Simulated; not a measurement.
# How long does r²SCAN take for LiBeB3H4?

LiBeB3H4 has 9 atoms, and is taken here as neutral and with spin multiplicity 1. A run at the r²SCAN-D4/def2-SVP level (80 basis functions) needed 1.1 s, on 2 threads of an Arm Neoverse V2.

Neighbour distances include: B–B 1.49 to 1.76 Å, Be–B 1.74 Å, Li–B 2.00 to 2.59 Å, Li–Be 2.48 Å. Single points, run with an electronic-structure code. Each run used 2 threads of an Arm Neoverse V2.

| Method | Basis | Energy (hartree) | Wall time | Notes |
| --- | --- | --- | --- | --- |
| r²SCAN-D4 | def2-SVP (80 functions) | −98.99119 | 1.1 s | no search from other starts |
| HF | STO-3G (29 functions) | −97.08021 | 0.10 s |  |

No ratio is drawn from the two times, since the runs differ in settings.

The r²SCAN-D4/def2-SVP run was launched with `dft run input.yaml --threads 2 --pin off --max-ram 4350MiB --events-out events.jsonl --progress --plain --runs-dir runs`.

Each time is the wall time of a single run on a host shared with other jobs, which makes it rough. The program was a development build of December 2026, and later builds may differ in speed. Unless noted, its times include a search for a lower state from other starts. Results belong to these settings; their convergence is not shown here.
